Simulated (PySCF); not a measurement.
# Si2H4OCl4: results and run times by method

Si2H4OCl4 has 11 atoms, and is taken here as neutral and with spin multiplicity 1. A run at the CCSD(T)/def2-SVP level (142 basis functions) took 2.7 min in PySCF, on 4 threads of an Intel Xeon Platinum 8259CL (Cascade Lake). Every run below took under five minutes.

Neighbour distances: Si–Cl 2.03 to 2.52 Å, Si–O 1.72 to 1.74 Å, Si–H 1.47 to 1.48 Å, O–H 1.09 Å. The geometry comes from a search for a transition state. Single points, computed with PySCF 2.14.0. Settings: density fitting. Hardware for each run: 4 threads of an Intel Xeon Platinum 8259CL (Cascade Lake).

| Method | Basis | Energy (hartree) | Correlation energy (hartree) | HOMO–LUMO gap (eV) | Dipole (D) | Wall time | Notes |
| --- | --- | --- | --- | --- | --- | --- | --- |
| PBE-D4 | def2-TZVPP (339 functions) | −2496.61927 | – | 4.90 | 3.85 | 31 s |  |
| SVWN5 | def2-TZVPP (339 functions) | −2488.97359 | – | 4.79 | 3.89 | 22 s |  |
| r²SCAN-D4 | def2-TZVPP (339 functions) | −2497.53938 | – | 5.60 | 3.99 | 50 s |  |
| B3LYP-D4 | def2-TZVPP (339 functions) | −2497.85891 | – | 6.69 | 4.06 | 25 s |  |
| PBE0-D4 | def2-TZVPP (339 functions) | −2496.82306 | – | 7.21 | 4.08 | 25 s |  |
| ωB97M-V | def2-TZVPP (339 functions) | −2497.59067 | – | 11.28 | 4.11 | 1.9 min |  |
| PBE-QIDH | def2-TZVPP (339 functions) | −2496.30342 | – | – | – | 28 s | 31 frozen orbitals |
| MP2 | def2-TZVPP (339 functions) | −2494.63104 | −1.26866 | – | – | 9.3 s | 31 frozen orbitals |
| CCSD(T) | def2-SVP (142 functions) | −2493.44446 | −1.02553 | – | – | 2.7 min | 31 frozen orbitals |

With matching settings and hardware, ωB97M-V/def2-TZVPP took about 3.6 times as long as PBE-D4/def2-TZVPP, PBE-QIDH/def2-TZVPP about 0.89 times and MP2/def2-TZVPP about 0.30 times. A ratio under one can come from fewer iterations or a quieter host. No ratio to PBE-D4/def2-TZVPP is drawn for CCSD(T)/def2-SVP, since the runs differ in settings.

The CCSD(T)/def2-SVP run was launched with `python input.py`.

Times are wall-clock times, each measured once on a host shared with other jobs, which makes it rough. The results hold for the settings shown, and need not be converged.
